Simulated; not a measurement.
# What PBE and CCSD(T) cost for CH8GeO

CH8GeO has 11 atoms, and is taken here as neutral and with spin multiplicity 1. A run at the CCSD(T)/def2-TZVPP level (222 basis functions) needed 1.7 min, on 4 threads of an Arm Neoverse V1.

Neighbour distances include: Ge–O 2.00 Å, C–O 1.42 Å, Ge–H 1.53 to 1.56 Å, O–H 1.15 Å. No bond of normal length joins CH7GeO and H, which come within 1.09 Å. The geometry comes from a search for a transition state. Single points, computed with an electronic-structure code. Each run used 4 threads of an Arm Neoverse V1.

| Method | Basis | Energy (hartree) | Correlation energy (hartree) | HOMO–LUMO gap (eV) | Wall time | Notes |
| --- | --- | --- | --- | --- | --- | --- |
| LDA | def2-TZVPP (222 functions) | −2190.96520 | – | – | 0.95 s |  |
| PBE-D4 | def2-TZVPP (222 functions) | −2194.63520 | – | – | 1.6 s |  |
| B97M-V | def2-TZVPP (222 functions) | −2194.68237 | – | – | 8.0 s |  |
| r²SCAN-D4 | def2-TZVPP (222 functions) | −2195.01750 | – | – | 3.3 s |  |
| HF | STO-3G (36 functions) | −2167.49783 | – | – | 0.15 s |  |
| B3LYP-D4 | def2-TZVPP (222 functions) | −2195.15806 | – | – | 2.0 s |  |
| PBE0-D4 | def2-TZVPP (222 functions) | −2194.69569 | – | 6.89 | 2.3 s |  |
| ωB97M-V | def2-TZVPP (222 functions) | −2194.89946 | – | – | 6.5 s |  |
| B2PLYP | def2-TZVPP (222 functions) | −2194.62221 | – | – | 3.9 s | 11 frozen orbitals |
| MP2 | def2-QZVPP (443 functions) | −2193.75359 | −1.02961 | – | 18 s | 11 frozen orbitals |
| RPA@PBE | def2-TZVPP (222 functions) | −2193.82877 | −1.21355 | – | 3.7 s | 11 frozen orbitals |
| CCSD(T) | def2-TZVPP (222 functions) | −2193.47014 | −0.79452 | – | 1.7 min | 11 frozen orbitals |

On like hardware and at like settings, B2PLYP/def2-TZVPP took about 2.4 times as long as PBE-D4/def2-TZVPP, RPA@PBE/def2-TZVPP about 2.3 times and CCSD(T)/def2-TZVPP about 64 times. No ratio to PBE-D4/def2-TZVPP is drawn for MP2/def2-QZVPP, since the runs differ in settings.

The CCSD(T)/def2-TZVPP run was launched with `dft run in.yaml --threads 4 --pin off --events-out ev --progress --plain --max-ram 9574MiB`.

Times are wall-clock times, each measured once on a shared host, where other jobs can slow it. The program was a development build of December 2026, and later builds may differ in speed. Unless noted, its times include a search for a lower state from other starts. Results belong to these settings; their convergence is not shown here.
